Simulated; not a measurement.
# Timings for AlSiHO3: r²SCAN, MP2 and more

AlSiHO3 has 6 atoms, and is taken here with a charge of +1 and with spin multiplicity 2. A run at the MP2/def2-TZVPP level (191 basis functions) needed 22 s, on 1 thread of an Intel Xeon Platinum 8259CL (Cascade Lake). Every run below took under a minute.

Neighbour distances: Al–Si 2.41 Å, Si–O 1.63 Å, Al–O 1.65 to 1.83 Å, O–H 0.97 Å. Single points, computed with an electronic-structure code. Settings: unrestricted. Hardware for each run: 1 thread of an Intel Xeon Platinum 8259CL (Cascade Lake).
- PBE0 (def2-TZVPD, 215 functions; also forces): 21 s; energy −757.71096 hartree
- MP2 (def2-TZVPP, 191 functions; 13 frozen orbitals): 22 s; energy −756.89530 hartree, correlation energy −0.84317 hartree
- CCSD(T) (def2-SVP, 83 functions; 13 frozen orbitals): 19 s; energy −756.24988 hartree, correlation energy −0.69434 hartree

No ratio to PBE0/def2-TZVPD is drawn for MP2/def2-TZVPP or CCSD(T)/def2-SVP, since the runs differ in settings.

Another geometry was used too. Neighbour distances: Al–Si 2.43 Å, Si–O 1.60 to 1.61 Å, Al–O 1.59 to 1.85 Å, O–H 0.95 Å. Single point, computed with an electronic-structure code. Settings: def2-SVP (83 functions); unrestricted; no search from other starts. r²SCAN-D4 took 3.9 s on 1 thread of an Intel Xeon Platinum 8259CL (Cascade Lake). Result: energy −757.54803 hartree.

The MP2/def2-TZVPP run was launched with `dft run input.yaml --threads 1 --pin off --max-ram 2610MiB --events-out events.jsonl --progress --plain --runs-dir runs`.

Times are wall-clock times, each measured once on a host shared with other jobs, which makes it rough. The times of the program are those of a development build of December 2026. Unless noted, its times include a search for a lower state from other starts. Results belong to these settings; their convergence is not shown here.
